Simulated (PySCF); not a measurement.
# The cost of calculations on C4H6FO

C4H6FO (SMILES CC(=C[O-])CF) has 12 atoms, and is taken here with a charge of −1 and with spin multiplicity 1. An NMR calculation at the PBE0/pcSseg-1 level (132 basis functions) took 8.4 s in PySCF, on 1 thread of an Arm Neoverse V1.

Neighbour distances: C–F 1.48 Å, C–O 1.25 Å, C–C 1.40 to 1.50 Å, C–H 1.10 to 1.13 Å. NMR calculation, run with PySCF 2.14.0 (with in-house routines). Settings: pcSseg-1 (132 functions); density fitting. PBE0 took 8.4 s on 1 thread of an Arm Neoverse V1. Result: mean C shielding 92.1 ppm, mean H shielding 27.46 ppm, HOMO–LUMO gap 5.97 eV.

The geometry is the same as above. Single point, run with PySCF 2.14.0 (with in-house routines). Settings: ma-def2-TZVP (246 functions); density fitting; continuum solvent, dichloromethane. ωB97X-D3(BJ) took 13 s on 1 thread of an Arm Neoverse V1. Result: energy −331.43517 hartree, HOMO–LUMO gap 8.35 eV.

Each time is the wall time of a single run on a host shared with other jobs, which makes it rough. Results belong to these settings; their convergence is not shown here.
